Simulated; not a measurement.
# How long does PBE0 take for C2H3F2I?

C2H3F2I (SMILES FC(F)CI) has 8 atoms, and is taken here as neutral and with spin multiplicity 3, which need not be its ground state. A run at the PBE0/def2-TZVPD level (240 basis functions) took 2.4 min, on 1 thread of an Intel Xeon at 2.5 GHz (Skylake/Cascade Lake). Every run below took under five minutes.

Neighbour distances: C–I 2.14 Å, C–F 1.35 Å, C–C 1.51 Å, C–H 1.10 Å. Single point, run with an electronic-structure code. Settings: def2-TZVPD (240 functions); unrestricted; core potential. PBE0 took 2.4 min on 1 thread of an Intel Xeon at 2.5 GHz (Skylake/Cascade Lake). Result: energy −575.10555 hartree.

Another geometry was used too. Neighbour distances: C–I 2.14 Å, C–F 1.35 to 1.36 Å, C–C 1.51 Å, C–H 1.09 to 1.10 Å. Single point, computed with an electronic-structure code. Settings: def2-SVP (97 functions); unrestricted; no search from other starts; core potential. r²SCAN-D4 took 17 s on 1 thread of an Intel Xeon at 2.5 GHz (Skylake/Cascade Lake). Result: energy −575.00892 hartree.

The PBE0/def2-TZVPD run was launched with `dft run input.yaml --threads 1 --pin off --max-ram 2610MiB --events-out events.jsonl --progress --plain --runs-dir runs`.

Each time is the wall time of a single run on a host shared with other jobs, which makes it rough. The program was a development build of December 2026, and later builds may differ in speed. Unless noted, its times include a search for a lower state from other starts. Results belong to these settings; their convergence is not shown here.
